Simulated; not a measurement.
# C2H2SiZn2 at 2 levels of theory: results, times and hardware

C2H2SiZn2 has 7 atoms, and is taken here as neutral and with spin multiplicity 1. A run at the r²SCAN-D4/def2-SVP level (118 basis functions) took 2.8 s, on 2 threads of an Arm Neoverse V2. Every run below took under ten seconds.

Neighbour distances include: Zn–Zn 2.61 Å, Zn–Si 2.41 Å, Zn–C 2.44 Å, Si–C 1.74 Å. Single points, run with an electronic-structure code. Each one ran with 2 threads of an Arm Neoverse V2.
- r²SCAN-D4 (def2-SVP, 118 functions; no search from other starts): 2.8 s; energy −3924.84417 hartree
- HF (STO-3G, 57 functions): 5.7 s; energy −3875.97596 hartree

No ratio is drawn from the two times, since the runs differ in settings.

The r²SCAN-D4/def2-SVP run was launched with `dft run input.yaml --threads 2 --pin off --max-ram 4350MiB --events-out events.jsonl --progress --plain --runs-dir runs`.

Times are wall-clock times, each measured once on a host shared with other jobs, which makes it rough. The program was a development build of December 2026, and later builds may differ in speed. Unless noted, its times include a search for a lower state from other starts. The results hold for the settings shown, and need not be converged.
